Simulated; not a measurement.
# What PBE and r²SCAN cost for MnN

The system is a crystal of composition MnN. A run at the r²SCAN level (4 atoms, 16×16×12 k mesh) needed 2.5 min, on 1 thread of an Intel Xeon at 2.7 GHz. Every run below took under five minutes.

Cell: 4 atoms, space group I4/mmm, edges of 2.953, 2.953 and 4.098 Å, angles of 90°, 8.93 Å³ per atom. Single points with forces, stress, bands on a path, DOS, Bader charges and populations, computed with an electronic-structure code. Settings: a 16×16×12 k mesh; spin-polarised. Each run used 1 thread of an Intel Xeon at 2.7 GHz.

| Method | Basis | Gap (eV) | Pressure (GPa) | Wall time | Notes |
| --- | --- | --- | --- | --- | --- |
| PBE | PAW, 420 eV | none | 0.0 | 1.7 min | started from an earlier run; also fields on a grid |
| r²SCAN | PAW, 500 eV | none | 6.2 | 2.5 min |  |

No ratio is drawn from the two times, since the runs differ in settings.

The r²SCAN run was launched with `dft run input.yaml --threads 1 --pin off --max-ram 2560MiB --backend cpu --events-out ev --progress --plain --runs-dir out`.

Each time is the wall time of a single run on a host shared with other jobs, which makes it rough. The times of the program are those of a development build of December 2026. With spin, its times can include a search for a lower state. Some runs may not have reached the lowest state. The results hold for the settings shown, and need not be converged.
